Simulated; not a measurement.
# How long does CCSD(T) take for GePHO?

GePHO has 4 atoms, and is taken here as neutral and with spin multiplicity 1. A run at the CCSD(T)/cc-pVDZ level (64 basis functions) needed 47 s, on 1 thread of an AMD EPYC 7R13 (Zen 3). Every run below took under a minute.

Neighbour distances: Ge–O 1.81 Å, P–O 1.63 Å, P–H 1.43 Å. Single points, run with an electronic-structure code. Settings: cc-pVDZ (64 functions); unrestricted. Each one ran with 1 thread of an AMD EPYC 7R13 (Zen 3).

| Method | Energy (hartree) | Correlation energy (hartree) | Dipole (D) | Wall time | Notes |
| --- | --- | --- | --- | --- | --- |
| PBE | −2493.55358 | – | – | 22 s |  |
| r²SCAN | −2494.02471 | – | 0.30 | 38 s | also forces |
| HF | −2491.49786 | – | – | 8.0 s |  |
| B3LYP | −2494.16562 | – | – | 26 s |  |
| PBE0 | −2493.62790 | – | 0.60 | 15 s | also forces |
| ωB97X-V | −2493.82075 | – | – | 42 s |  |
| B2PLYP | −2493.49093 | – | – | 16 s | 20 frozen orbitals |
| RPA@PBE | −2492.02625 | −0.60499 | – | 28 s | 20 frozen orbitals |
| CCSD(T) | −2491.87714 | −0.37927 | – | 47 s | 20 frozen orbitals; also forces |

No ratio to PBE is drawn for the higher levels, because of different settings or searches for a lower state. ⟨S²⟩ of the unrestricted determinant reaches 1.03, against 0.00 for a pure spin state.

The CCSD(T) run was launched with `dft run in.yaml --threads 1 --pin off --events-out ev --progress --plain --max-ram 4096MiB --backend cpu`.

Times are wall-clock times, each measured once on a shared host, where other jobs can slow it. The program was a development build of December 2026, and later builds may differ in speed. Unless noted, its times include a search for a lower state from other starts. Results belong to these settings; their convergence is not shown here.
